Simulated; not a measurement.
NiZn16Si15P32: results and run times by method

The system is a supercell of composition NiZn16Si15P32. A run at the HSE06 level (64 atoms, 1×1×1 shifted k mesh) finished in 19 s, on one NVIDIA GB200 GPU and 8 threads of an Arm Neoverse V2. Every run below took under a minute.

Cell: 64 atoms, edges of 10.705, 10.705 and 10.445 Å, angles of 90°, 18.70 Å³ per atom. Single point with forces, populations and analysis of states, run with an electronic-structure code. Settings: plane waves to 420 eV with PAW; a 1×1×1 shifted k mesh; no spin polarisation; symmetry off. HSE06 took 19 s on one NVIDIA GB200 GPU and 8 threads of an Arm Neoverse V2. Result: gap 1.01 eV, largest force 0.465 eV/Å.

Starting cell: 64 atoms, edges of 10.705, 10.705 and 10.445 Å, angles of 90°, 18.70 Å³ per atom. Its atoms' positions may differ from those above. Relaxation of the atoms, computed with an electronic-structure code. Further output: populations. Settings: plane waves to 420 eV with PAW; a 1×1×1 shifted k mesh; no spin polarisation; symmetry off. PBEsol took 6.1 s on one NVIDIA GB200 GPU and 8 threads of an Arm Neoverse V2. Result: gap 0.37 eV.

The HSE06 run was launched with:
    dft run in.yaml --threads 8 --pin off --max-ram 118750MiB --runs-dir r --events-out ev --progress --plain --backend cuda --devices 0, --max-vram 170GiB

Times are wall-clock times, each measured once on a host shared with other jobs, which makes it rough. Other jobs may have used the GPU too. The times of the program are those of a development build of December 2026. Gaps lie between the cell's highest filled and lowest empty level on the k mesh. The results hold for the settings shown, and need not be converged.
